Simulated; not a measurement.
# C3H6SiZn: results and run times by method

C3H6SiZn (SMILES C=C=C[SiH2][ZnH]) has 11 atoms, and is taken here as neutral and with spin multiplicity 1. A run at the CCSD(T)/def2-TZVPP level (283 basis functions) finished in 5.7 min, on 4 threads of an Arm Neoverse V1.

Neighbour distances include: Zn–Si 2.38 Å, Si–C 1.88 Å, C–C 1.30 Å, Zn–H 1.56 Å. Single points, computed with an electronic-structure code. Each one ran with 4 threads of an Arm Neoverse V1.

| Method | Basis | Energy (hartree) | Correlation energy (hartree) | HOMO–LUMO gap (eV) | Dipole (D) | Wall time | Notes |
| --- | --- | --- | --- | --- | --- | --- | --- |
| BLYP-D4 | def2-TZVPP (283 functions) | −2186.84797 | – | 4.36 | – | 3.3 s |  |
| revPBE-D4 | def2-TZVPP (283 functions) | −2186.61448 | – | 4.46 | – | 3.1 s |  |
| B97M-V | def2-TZVPP (283 functions) | −2186.37635 | – | 4.71 | – | 15 s |  |
| r²SCAN-D4 | def2-TZVPP (283 functions) | −2186.68560 | – | 4.90 | 0.54 | 8.0 s | also forces |
| HSE06-D4 | def2-TZVPP (283 functions) | −2186.26913 | – | 5.42 | – | 6.0 s |  |
| PBE0-D4 | def2-TZVPP (283 functions) | −2186.28503 | – | 6.17 | – | 5.5 s |  |
| r²SCAN0-D4 | def2-TZVPP (283 functions) | −2186.62834 | – | 6.47 | – | 8.0 s |  |
| B2PLYP | def2-TZVPP (283 functions) | −2186.28419 | – | – | – | 9.5 s | 17 frozen orbitals |
| MP2 | def2-QZVPP (521 functions) | −2185.04591 | −1.18055 | – | – | 35 s | 17 frozen orbitals |
| RPA@PBE | def2-TZVPP (283 functions) | −2185.39746 | −1.67042 | – | – | 7.0 s | 17 frozen orbitals |
| CCSD(T) | def2-TZVPP (283 functions) | −2184.95824 | −1.14764 | – | – | 5.7 min | 17 frozen orbitals |

With matching settings and hardware, B2PLYP/def2-TZVPP took about 2.9 times as long as BLYP-D4/def2-TZVPP, RPA@PBE/def2-TZVPP about 2.2 times and CCSD(T)/def2-TZVPP about 110 times. No ratio to BLYP-D4/def2-TZVPP is drawn for r²SCAN-D4/def2-TZVPP or MP2/def2-QZVPP, since the runs differ in settings.

The CCSD(T)/def2-TZVPP run was launched with `dft run in.yaml --threads 4 --pin off --events-out ev --progress --plain --max-ram 10444MiB`.

Each time is the wall time of a single run on a shared host, where other jobs can slow it. The program was a development build of December 2026, and later builds may differ in speed. Unless noted, its times include a search for a lower state from other starts. The results hold for the settings shown, and need not be converged.
